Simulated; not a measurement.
# PF6: results and run times by method

PF6 has 7 atoms, and is taken here as neutral and with spin multiplicity 2. A run at the PBE-QIDH/cc-pVTZ-DK level (214 basis functions) took 47 s, on 4 threads of an Arm Neoverse V1. Every run below took under five minutes.

Neighbour distances: P–F 1.62 Å. Single points with forces, run with an electronic-structure code. Settings: unrestricted. Each one ran with 4 threads of an Arm Neoverse V1.

| Method | Basis | Energy (hartree) | Wall time | Notes |
| --- | --- | --- | --- | --- |
| revPBE | ANO-RCC-VTZP (214 functions) | −941.84959 | 55 s |  |
| PBE-QIDH | cc-pVTZ-DK (214 functions) | −941.12977 | 47 s | 11 frozen orbitals |

No ratio is drawn from the two times, since the runs differ in settings.

Another geometry was used too. Neighbour distances: P–F 1.64 Å. Single point, run with an electronic-structure code. Settings: def2-SVPD (162 functions); unrestricted. PBE0 took 66 s on 2 threads of an Intel Xeon Platinum 8259CL (Cascade Lake). Result: energy −939.18077 hartree.

The PBE-QIDH/cc-pVTZ-DK run was launched with `dft run in.yaml --threads 4 --pin off --events-out ev --progress --plain --max-ram 10444MiB`.

Times are wall-clock times, each measured once on a shared host, where other jobs can slow it. The program was a development build of December 2026, and later builds may differ in speed. Unless noted, its times include a search for a lower state from other starts. The results hold for the settings shown, and need not be converged.
